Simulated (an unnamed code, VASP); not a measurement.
# KNa2F3: results and run times by method

The system is a crystal of composition KNa2F3. A relaxation of cell and atoms at the r²SCAN+rVV10 level (6 atoms, 8×8×8 k mesh) needed 1.7 min in the unnamed code, on 2 threads of an Arm Neoverse V2.

Starting cell: 6 atoms, space group Immm, edges of 5.994 Å, angles of 147°, 130.9° and 60.4°, 14.64 Å³ per atom. Relaxation of cell and atoms, run with the unnamed code. Settings: plane waves to 500 eV with PAW; an 8×8×8 k mesh; no spin polarisation. r²SCAN+rVV10 took 1.7 min on 2 threads of an Arm Neoverse V2. Result: relaxed volume 14.23 Å³/atom, gap 6.88 eV.

The cell is the same as at the start above. Single point with forces and stress, computed with VASP 6.6.1. Settings: plane waves to 600 eV with PAW (F, K_sv, Na_pv); an 8×8×8 k mesh; no spin polarisation; PBEsol with 1 MPI rank on an Intel Xeon. Result: gap 5.96 eV, pressure 0.0 GPa, largest force 0.010 eV/Å.

The r²SCAN+rVV10 run was launched with `dft run input.yaml --threads 2 --pin off --max-ram 2211MiB --backend cpu --events-out ev --progress --plain --runs-dir out`.

Times are wall-clock times, each measured once on a shared host, where other jobs can slow it. The unnamed code was a development build of December 2026, and later builds may differ in speed. Gaps are read on the k mesh, which can miss the band edges. Results belong to these settings; their convergence is not shown here.
